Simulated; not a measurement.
# How long does PBE0 take for Ga2Sb2?

Ga2Sb2 has 4 atoms, and is taken here as neutral and with spin multiplicity 3, which need not be its ground state. A run at the PBE0-D4/def2-TZVP level (196 basis functions) took 9.5 s, on 4 threads of an Arm Neoverse V2. Every run below took under a minute.

Neighbour distances: Sb–Sb 2.81 Å, Ga–Sb 2.80 Å. Single points, computed with an electronic-structure code. Settings: def2-TZVP (196 functions); unrestricted; no search from other starts; core potential. Each one ran with 4 threads of an Arm Neoverse V2.

| Method | Energy (hartree) | Wall time | Notes |
| --- | --- | --- | --- |
| PBE-D4 | −4329.71647 | 4.2 s | started from an earlier run |
| r²SCAN-D4 | −4330.45162 | 11 s | started from an earlier run |
| PBE0-D4 | −4329.80056 | 9.5 s |  |

No ratio to PBE-D4 is drawn for r²SCAN-D4 or PBE0-D4, because of different settings or a start from an earlier run.

The PBE0-D4 run was launched with `dft run in.yaml --threads 4 --pin off --events-out ev --progress --plain --max-ram 4787MiB`.

Times are wall-clock times, each measured once on a host shared with other jobs, which makes it rough. The times of the program are those of a development build of December 2026. Results belong to these settings; their convergence is not shown here.
